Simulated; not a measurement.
# Lu2Pt3Al4 at 3 levels of theory: results, times and hardware

The system is a periodic cell of composition Lu2Pt3Al4. A relaxation of cell and atoms at the r²SCAN level (36 atoms, 4×8×4 k mesh) needed 17 min, on 8 threads of an AMD EPYC 7R13 (Zen 3).

Starting cell: 36 atoms, space group Pnma, edges of 13.558, 4.209 and 11.491 Å, angles of 90°, 18.22 Å³ per atom. Relaxations of cell and atoms, computed with an electronic-structure code. Settings: a 4×8×4 k mesh; no spin polarisation. Each one ran with 8 threads of an AMD EPYC 7R13 (Zen 3).

| Method | Basis | Relaxed volume (Å³/atom) | Gap (eV) | Wall time |
| --- | --- | --- | --- | --- |
| LDA | PAW, 420 eV | 17.19 | none | 14 min |
| PBEsol | PAW, 420 eV | 17.64 | none | 13 min |
| r²SCAN | PAW, 500 eV | 17.85 | none | 17 min |

No ratio to LDA is drawn for r²SCAN, since the runs differ in settings.

The r²SCAN run was launched with `dft run input.yaml --threads 8 --pin off --max-ram 22528MiB --backend cpu --events-out ev --progress --plain --runs-dir out`.

Each time is the wall time of a single run on a shared host, where other jobs can slow it. The times of the program are those of a development build of December 2026. The results hold for the settings shown, and need not be converged.
